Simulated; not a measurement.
# What r²SCAN and CCSD(T) cost for C2BFZn

C2BFZn (SMILES [C+]#C[B](F)[Zn]) has 5 atoms, and is taken here with a charge of +1 and with spin multiplicity 2. A run at the CCSD(T)/def2-SVP level (87 basis functions) took 44 s, on 2 threads of an Arm Neoverse V1.

Neighbour distances: Zn–B 2.18 Å, B–F 1.29 Å, C–C 1.23 Å, B–C 1.48 Å. Single points, computed with an electronic-structure code. Settings: unrestricted. Each one ran with 2 threads of an Arm Neoverse V1.
- PBE0 (def2-TZVPD, 202 functions; also forces): 21 s; energy −1979.47261 hartree
- MP2 (def2-TZVPP, 188 functions; 9 frozen orbitals): 77 s; energy −1978.72834 hartree, correlation energy −1.35456 hartree
- CCSD(T) (def2-SVP, 87 functions; 9 frozen orbitals): 44 s; energy −1977.72537 hartree, correlation energy −0.83173 hartree

No ratio to PBE0/def2-TZVPD is drawn for MP2/def2-TZVPP or CCSD(T)/def2-SVP, since the runs differ in settings. ⟨S²⟩ of the unrestricted determinant reaches 1.43, against 0.75 for a pure spin state.

Another geometry was used too. Neighbour distances: Zn–B 2.17 Å, B–F 1.26 Å, C–C 1.21 Å, B–C 1.48 Å. Single point, run with an electronic-structure code. Settings: def2-SVP (87 functions); unrestricted; no search from other starts. r²SCAN-D4 took 3.6 s on 2 threads of an Arm Neoverse V1. Result: energy −1979.33815 hartree.

The CCSD(T)/def2-SVP run was launched with `dft run input.yaml --threads 2 --pin off --max-ram 4350MiB --events-out events.jsonl --progress --plain --runs-dir runs`.

Times are wall-clock times, each measured once on a shared host, where other jobs can slow it. The program was a development build of December 2026, and later builds may differ in speed. Unless noted, its times include a search for a lower state from other starts. The results hold for the settings shown, and need not be converged.
